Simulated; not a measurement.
# How long does CCSD(T) take for TiH2S2F2?

TiH2S2F2 (SMILES [F][Ti]([F])([SH])[SH]) has 7 atoms, and is taken here as neutral and with spin multiplicity 1. A run at the CCSD(T)/def2-TZVPP level (238 basis functions) needed 6.0 s, on one NVIDIA H100 GPU and 2 threads of an AMD EPYC 7R13 (Zen 3). Every run below took under a minute.

Neighbour distances: Ti–S 2.28 Å, Ti–F 1.74 Å, S–H 1.35 Å. Single points, run with an electronic-structure code.

| Method | Basis | Energy (hartree) | Correlation energy (hartree) | HOMO–LUMO gap (eV) | Dipole (D) | Wall time | Hardware | Notes |
| --- | --- | --- | --- | --- | --- | --- | --- | --- |
| PBE-D4 | def2-TZVPP (238 functions) | −1846.37018 | – | 2.59 | 1.03 | 4.0 s | 2 threads, AMD EPYC 7R13 (Zen 3) | also forces |
| r²SCAN-D4 | def2-TZVPP (238 functions) | −1846.94839 | – | 2.95 | 1.06 | 7.5 s | 2 threads, AMD EPYC 7R13 (Zen 3) | also forces |
| B3LYP-D4 | def2-TZVPP (238 functions) | −1847.15937 | – | 4.28 | 1.19 | 8.5 s | 2 threads, AMD EPYC 7R13 (Zen 3) | also forces |
| PBE0-D4 | def2-TZVPP (238 functions) | −1846.42529 | – | 4.77 | – | 5.5 s | 2 threads, AMD EPYC 7R13 (Zen 3) |  |
| ωB97M-V | def2-TZVPP (238 functions) | −1846.93093 | – | 9.06 | 1.04 | 19 s | 2 threads, AMD EPYC 7R13 (Zen 3) | also forces |
| B2PLYP | def2-TZVPP (238 functions) | −1846.57602 | – | – | – | 10 s | 2 threads, AMD EPYC 7R13 (Zen 3) | 17 frozen orbitals |
| MP2 | def2-QZVPP (407 functions) | −1845.29262 | −1.41095 | – | – | 4.5 s | 1 × NVIDIA H100 + 2 threads, AMD EPYC 7R13 (Zen 3) | 17 frozen orbitals |
| CCSD(T) | def2-TZVPP (238 functions) | −1845.22054 | −1.38567 | – | – | 6.0 s | 1 × NVIDIA H100 + 2 threads, AMD EPYC 7R13 (Zen 3) | 17 frozen orbitals |

At the same numerical settings on the same kind of machine, r²SCAN-D4/def2-TZVPP took about 1.9 times as long as PBE-D4/def2-TZVPP, and ωB97M-V/def2-TZVPP about 4.6 times. No ratio to PBE-D4/def2-TZVPP is drawn for some of the others, since the runs differ in hardware or settings.

Neighbour distances at the start: Ti–S 2.30 Å, Ti–F 1.69 Å, S–H 1.34 Å. Geometry optimisation, run with an electronic-structure code. Settings: def2-TZVP (193 functions). PBE0-D4 took 32 s on one NVIDIA H100 GPU and 2 threads of an AMD EPYC 7R13 (Zen 3). Result: energy −1846.42033 hartree, dipole 1.21 D.

The CCSD(T)/def2-TZVPP run was launched with `dft run in.yaml --threads 2 --pin off --events-out ev --progress --plain --max-ram 22528MiB --backend cuda --devices 0, --max-vram 18GiB`.

Times are wall-clock times, each measured once on a shared host, where other jobs can slow it. Other jobs may have used the GPU too. The program was a development build of December 2026, and later builds may differ in speed. Unless noted, its times include a search for a lower state from other starts. The results hold for the settings shown, and need not be converged.
